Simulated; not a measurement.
The cost of calculations on C3H5AlS

C3H5AlS has 10 atoms, and is taken here as neutral and with spin multiplicity 1. A run at the CCSD(T)/def2-TZVPP level (247 basis functions) took 48 s, on 4 threads of an Intel Xeon Platinum 8581C (Emerald Rapids).

Neighbour distances include: Al–S 2.69 Å, C–S 1.85 Å, Al–C 1.85 to 1.93 Å, C–C 1.37 Å. Single points, run with an electronic-structure code. Hardware for each run: 4 threads of an Intel Xeon Platinum 8581C (Emerald Rapids).

Method     Basis                       Energy (hartree)  Correlation energy (hartree)  HOMO–LUMO gap (eV)  Dipole (D)  Wall time  Notes
LDA        def2-TZVPP (247 functions)  −754.41362        –                             3.47                –           1.0 s
revPBE-D4  def2-TZVPP (247 functions)  −757.80135        –                             3.59                –           1.4 s
B97M-V     def2-TZVPP (247 functions)  −757.78120        –                             4.01                –           4.6 s
r²SCAN-D4  def2-TZVPP (247 functions)  −757.81109        –                             4.07                1.99        2.7 s      also forces
BHLYP-D4   def2-TZVPP (247 functions)  −757.86570        –                             7.47                –           2.1 s
HSE06-D4   def2-TZVPP (247 functions)  −757.52217        –                             4.79                –           2.4 s
PBE0-D4    def2-TZVPP (247 functions)  −757.54284        –                             5.57                –           2.1 s
B2PLYP     def2-TZVPP (247 functions)  −757.58107        –                             –                   –           3.6 s      13 frozen orbitals
MP2        def2-QZVPP (461 functions)  −756.75361        −0.78599                      –                   –           14 s       13 frozen orbitals
RPA@PBE    def2-TZVPP (247 functions)  −757.12516        −1.23555                      –                   –           4.4 s      13 frozen orbitals
CCSD(T)    def2-TZVPP (247 functions)  −756.76219        −0.81764                      –                   –           48 s       13 frozen orbitals

With matching settings and hardware, B2PLYP/def2-TZVPP took about 3.6 times as long as LDA/def2-TZVPP, RPA@PBE/def2-TZVPP about 4.4 times and CCSD(T)/def2-TZVPP about 48 times. No ratio to LDA/def2-TZVPP is drawn for r²SCAN-D4/def2-TZVPP or MP2/def2-QZVPP, since the runs differ in settings.

The CCSD(T)/def2-TZVPP run was launched with:
    dft run in.yaml --threads 4 --pin off --events-out ev --progress --plain --max-ram 10444MiB

Each time is the wall time of a single run on a shared host, where other jobs can slow it. The times of the program are those of a development build of December 2026. Unless noted, its times include a search for a lower state from other starts. The results hold for the settings shown, and need not be converged.
